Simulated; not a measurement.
# The cost of calculations on C4H7FO3Si

C4H7FO3Si (SMILES CCC1O[SiH](F)OC1=O) has 16 atoms, and is taken here as neutral and with spin multiplicity 3, which need not be its ground state. A run at the PBE0/def2-SVPD level (252 basis functions) needed 21 s, on 4 threads of an Arm Neoverse V1. Every run below took under a minute.

Neighbour distances include: Si–F 1.62 Å, Si–O 1.67 to 1.70 Å, C–O 1.20 to 1.44 Å, C–C 1.53 to 1.55 Å. Single point, run with an electronic-structure code. Settings: def2-SVPD (252 functions); unrestricted. PBE0 took 21 s on 4 threads of an Arm Neoverse V1. Result: energy −770.56413 hartree.

Another geometry was used too. Neighbour distances include: Si–F 1.59 Å, Si–O 1.62 to 1.65 Å, C–O 1.19 to 1.41 Å, C–C 1.52 to 1.53 Å. Single point, computed with an electronic-structure code. Settings: def2-SVP (165 functions); unrestricted; no search from other starts. r²SCAN-D4 took 6.6 s on 4 threads of an Arm Neoverse V1. Result: energy −770.89334 hartree.

The PBE0/def2-SVPD run was launched with `dft run input.yaml --threads 4 --pin off --max-ram 7830MiB --events-out events.jsonl --progress --plain --runs-dir runs`.

Times are wall-clock times, each measured once on a shared host, where other jobs can slow it. The program was a development build of December 2026, and later builds may differ in speed. Unless noted, its times include a search for a lower state from other starts. Results belong to these settings; their convergence is not shown here.
